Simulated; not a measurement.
# CuSi8O16: results and run times by method

The system is a supercell of composition CuSi8O16 with a charge of +1 per cell. A run at the HSE06 level (25 atoms, 1×1×1 shifted k mesh) took 6.9 s, on 8 threads of an Intel Xeon 6975P-C (Granite Rapids).

Cell: 25 atoms, edges of 8.726, 8.726 and 7.186 Å, angles of 65.7°, 65.7° and 48.6°, 14.65 Å³ per atom. Single points with forces, computed with an electronic-structure code. Settings: no spin polarisation. Each one ran with 8 threads of an Intel Xeon 6975P-C (Granite Rapids).
- LDA (plane waves to 420 eV with PAW (an earlier set); 1×1×1 shifted mesh): 1.1 s; gap 3.41 eV, largest force 0.374 eV/Å
- PBE (plane waves to 420 eV with PAW (an earlier set); 2×2×2 shifted mesh): 1.9 s; gap 3.40 eV, largest force 0.034 eV/Å
- r²SCAN (plane waves to 500 eV with PAW (an earlier set); 1×1×1 shifted mesh): 1.7 s; gap 3.79 eV, largest force 0.316 eV/Å
- HSE06 (plane waves to 420 eV with PAW (an earlier set); 1×1×1 shifted mesh): 6.9 s; gap 5.35 eV, largest force 0.384 eV/Å

On like hardware and at like settings, HSE06 took about 6.3 times as long as LDA. No ratio to LDA is drawn for r²SCAN, since the runs differ in settings. From LDA to HSE06 the gap goes from 3.41 to 5.35 eV.

The HSE06 run was launched with `dft run input.yaml --threads 8 --pin off --max-ram 18841MiB --backend cpu --events-out ev --progress --plain --runs-dir out`.

Each time is the wall time of a single run on a shared host, where other jobs can slow it. The program was a development build of December 2026, and later builds may differ in speed. Gaps lie between the cell's highest filled and lowest empty level on the k mesh. The 1×1×1 mesh is coarse, and a denser one would cost more. Results belong to these settings; their convergence is not shown here.
